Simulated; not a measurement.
# Timings for C2H7NSi2: LDA, CCSD(T) and more

C2H7NSi2 (SMILES N=C=C[SiH2][SiH3]) has 12 atoms, and is taken here as neutral and with spin multiplicity 1. A run at the CCSD(T)/def2-TZVPP level (275 basis functions) needed 46 s, on 4 threads of an Intel Xeon 6975P-C (Granite Rapids). Every run below took under a minute.

Neighbour distances include: Si–Si 2.34 Å, Si–C 1.85 Å, C–N 1.21 Å, C–C 1.31 Å. Single points, run with an electronic-structure code. Each run used 4 threads of an Intel Xeon 6975P-C (Granite Rapids).

| Method | Basis | Energy (hartree) | Correlation energy (hartree) | HOMO–LUMO gap (eV) | Dipole (D) | Wall time | Notes |
| --- | --- | --- | --- | --- | --- | --- | --- |
| LDA | def2-TZVPP (275 functions) | −710.65746 | – | 4.34 | – | 0.90 s |  |
| revPBE-D4 | def2-TZVPP (275 functions) | −714.05595 | – | 4.46 | – | 1.4 s |  |
| B97M-V | def2-TZVPP (275 functions) | −714.03171 | – | 5.02 | – | 4.3 s |  |
| r²SCAN-D4 | def2-TZVPP (275 functions) | −714.05390 | – | 4.88 | 1.54 | 2.5 s | also forces |
| HSE06-D4 | def2-TZVPP (275 functions) | −713.76196 | – | 5.77 | – | 2.2 s |  |
| PBE0-D4 | def2-TZVPP (275 functions) | −713.78326 | – | 6.54 | – | 1.9 s |  |
| r²SCAN0-D4 | def2-TZVPP (275 functions) | −714.02658 | – | 6.83 | – | 2.8 s |  |
| PBE-QIDH | def2-TZVPP (275 functions) | −713.57770 | – | – | – | 3.4 s | 13 frozen orbitals |
| MP2 | def2-QZVPP (521 functions) | −712.98729 | −0.81038 | – | – | 15 s | 13 frozen orbitals |
| RPA@PBE | def2-TZVPP (275 functions) | −713.40406 | −1.31706 | – | – | 3.1 s | 13 frozen orbitals |
| CCSD(T) | def2-TZVPP (275 functions) | −713.00241 | −0.84908 | – | – | 46 s | 13 frozen orbitals |

On like hardware and at like settings, PBE-QIDH/def2-TZVPP took about 2.5 times as long as revPBE-D4/def2-TZVPP, RPA@PBE/def2-TZVPP about 2.3 times and CCSD(T)/def2-TZVPP about 34 times. No ratio to revPBE-D4/def2-TZVPP is drawn for r²SCAN-D4/def2-TZVPP or MP2/def2-QZVPP, since the runs differ in settings.

The CCSD(T)/def2-TZVPP run was launched with `dft run in.yaml --threads 4 --pin off --events-out ev --progress --plain --max-ram 10444MiB`.

Each time is the wall time of a single run on a host shared with other jobs, which makes it rough. The times of the program are those of a development build of December 2026. Unless noted, its times include a search for a lower state from other starts. Results belong to these settings; their convergence is not shown here.
